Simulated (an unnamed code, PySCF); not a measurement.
# InNH2BrF at 14 levels of theory: results, times and hardware

InNH2BrF (SMILES [NH2][In]([F])[Br]) has 6 atoms, and is taken here as neutral and with spin multiplicity 1. A run at the CCSD(T)/def2-TZVPP level (188 basis functions) finished in 1.8 min in the unnamed code, on 4 threads of an Arm Neoverse V1.

Neighbour distances: In–Br 2.44 Å, In–F 1.94 Å, In–N 2.00 Å, N–H 1.01 Å. Single points, computed with the unnamed code. Hardware for each run: 4 threads of an Arm Neoverse V1.

| Method | Basis | Energy (hartree) | Correlation energy (hartree) | HOMO–LUMO gap (eV) | Dipole (D) | Wall time | Notes |
| --- | --- | --- | --- | --- | --- | --- | --- |
| LDA | def2-TZVPP (188 functions) | −2915.29272 | – | 3.59 | – | 0.95 s | core potential |
| BLYP-D4 | def2-TZVPP (188 functions) | −2920.22475 | – | 3.59 | – | 1.5 s | core potential |
| B97M-V | def2-TZVPP (188 functions) | −2919.74919 | – | 4.16 | – | 7.5 s | core potential |
| r²SCAN-D4 | def2-TZVPP (188 functions) | −2920.24477 | – | 4.22 | 3.19 | 3.7 s | core potential; also forces |
| HF | ANO-RCC-VTZP (199 functions) | −8637.99981 | – | – | 3.28 | 17 s | unrestricted; also forces |
| HSE06-D4 | def2-TZVPP (188 functions) | −2919.79983 | – | 5.17 | – | 2.8 s | core potential |
| PBE0-D4 | def2-TZVPP (188 functions) | −2919.80349 | – | 5.95 | – | 2.5 s | core potential |
| ωB97X-V | def2-TZVPP (188 functions) | −2919.94883 | – | 10.42 | – | 6.5 s | core potential |
| PBE-QIDH | def2-TZVPP (188 functions) | −2919.26942 | – | – | – | 4.4 s | 15 frozen orbitals; core potential |
| MP2 | def2-QZVPP (345 functions) | −2918.47744 | −1.56835 | – | – | 12 s | 15 frozen orbitals; core potential |
| RPA@PBE | def2-TZVPP (188 functions) | −2918.28531 | −1.50208 | – | – | 4.8 s | 15 frozen orbitals; core potential |
| CCSD(T) | def2-TZVPP (188 functions) | −2917.90641 | −1.05617 | – | – | 1.8 min | 15 frozen orbitals; core potential |

At the same numerical settings on the same kind of machine, PBE-QIDH/def2-TZVPP took about 2.9 times as long as BLYP-D4/def2-TZVPP, RPA@PBE/def2-TZVPP about 3.2 times and CCSD(T)/def2-TZVPP about 70 times. No ratio to BLYP-D4/def2-TZVPP is drawn for r²SCAN-D4/def2-TZVPP or MP2/def2-QZVPP, since the runs differ in settings.

Neighbour distances: In–Br 2.44 Å, In–F 1.94 Å, In–N 2.00 Å, N–H 1.01 Å. Single points with forces, computed with PySCF 2.14.0. Each run used 1 thread of an Intel Xeon at 2.5 GHz (Skylake/Cascade Lake).

| Method | Basis | Energy (hartree) | Correlation energy (hartree) | HOMO–LUMO gap (eV) | Dipole (D) | Notes |
| --- | --- | --- | --- | --- | --- | --- |
| BP86 | def2-TZVP (172 functions) | −2920.64378 | – | 3.68 | 3.17 | core potential |
| HF | 3-21G (75 functions) | −8429.10181 | – | 12.12 | 3.74 |  |
| B3LYP | 3-21G (75 functions) | −8434.07381 | – | 5.08 | 3.50 |  |
| MP2 | 3-21G (75 functions) | −8429.39870 | −0.29690 | – | – | 29 frozen orbitals |

The CCSD(T)/def2-TZVPP run was launched with `dft run in.yaml --threads 4 --pin off --events-out ev --progress --plain --max-ram 10444MiB`.

Times are wall-clock times, each measured once on a host shared with other jobs, which makes it rough. The times of the unnamed code are those of a development build of December 2026. Unless noted, its times include a search for a lower state from other starts. The results hold for the settings shown, and need not be converged.
